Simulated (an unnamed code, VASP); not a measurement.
How long does r²SCAN take for SrCaI4?

The system is a crystal of composition SrCaI4. A relaxation of cell and atoms at the r²SCAN+rVV10 level (12 atoms, 4×4×4 k mesh) needed 4.5 h in VASP, with 1 MPI rank on an Intel Xeon (Emerald Rapids).

Starting cell: 12 atoms, space group Cmmm, edges of 8.846 Å, angles of 115.3°, 106.6° and 106.7°, 44.05 Å³ per atom. Relaxation of cell and atoms, computed with VASP 6.6.1. Settings: plane waves to 550 eV with PAW (Ca_sv, I, Sr_sv); a 4×4×4 k mesh; no spin polarisation. r²SCAN+rVV10 took 4.5 h with 1 MPI rank on an Intel Xeon (Emerald Rapids). Result: relaxed volume 45.05 Å³/atom, gap 3.93 eV.

The time of r²SCAN+rVV10 includes a first relaxation with PBE, which took 64 min.

Starting cell: 12 atoms, space group Imma, edges of 9.021 Å, angles of 115.2°, 106.7° and 106.7°, 46.74 Å³ per atom. Relaxation of cell and atoms, run with the unnamed code. Settings: plane waves to 420 eV with PAW; a 4×4×4 k mesh; no spin polarisation. PBEsol result: relaxed volume 44.05 Å³/atom, gap 3.40 eV.

Each step of the r²SCAN+rVV10 run was launched with:
    mpirun -np 1 vasp_std > vasp.out

Each time is the wall time of a single run on a shared host, where other jobs can slow it. The unnamed code was a development build of December 2026. Gaps are read on the k mesh, which can miss the band edges. The results hold for the settings shown, and need not be converged.
